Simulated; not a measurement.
The cost of calculations on RuGa11O18

The system is a supercell of composition RuGa11O18 with a charge of −1 per cell. A run at the HSE06 level (30 atoms, 1×1×1 shifted k mesh) needed 20 s, on 8 threads of an Intel Xeon Platinum 8488C (Sapphire Rapids), building on an earlier run. Every run below took under a minute.

Cell: 30 atoms, edges of 9.250, 5.877 and 6.416 Å, angles of 103.3°, 103.9° and 90°, 10.96 Å³ per atom. Single points with forces, computed with an electronic-structure code. Settings: a 1×1×1 shifted k mesh; no spin polarisation. Each run used 8 threads of an Intel Xeon Platinum 8488C (Sapphire Rapids).

Method  Basis                         Gap (eV)  Largest force (eV/Å)  Wall time  Notes
PBE     PAW (an earlier set), 550 eV  0.94      0.031                 2.5 s
r²SCAN  PAW (an earlier set), 500 eV  1.40      0.493                 2.9 s
HSE06   PAW (an earlier set), 420 eV  2.72      0.574                 20 s       started from an earlier run; also populations and analysis of states

No ratio to PBE is drawn for r²SCAN or HSE06, since the runs differ in settings. At one k point in this cell, the results of HSE06 may be off.

The HSE06 run was launched with:
    dft run input.yaml --threads 8 --pin off --max-ram 18841MiB --backend cpu --events-out ev --progress --plain --runs-dir out

Each time is the wall time of a single run on a host shared with other jobs, which makes it rough. The times of the program are those of a development build of December 2026. Gaps lie between the cell's highest filled and lowest empty level on the k mesh. The 1×1×1 mesh is coarse, and a denser one would cost more. The results hold for the settings shown, and need not be converged.
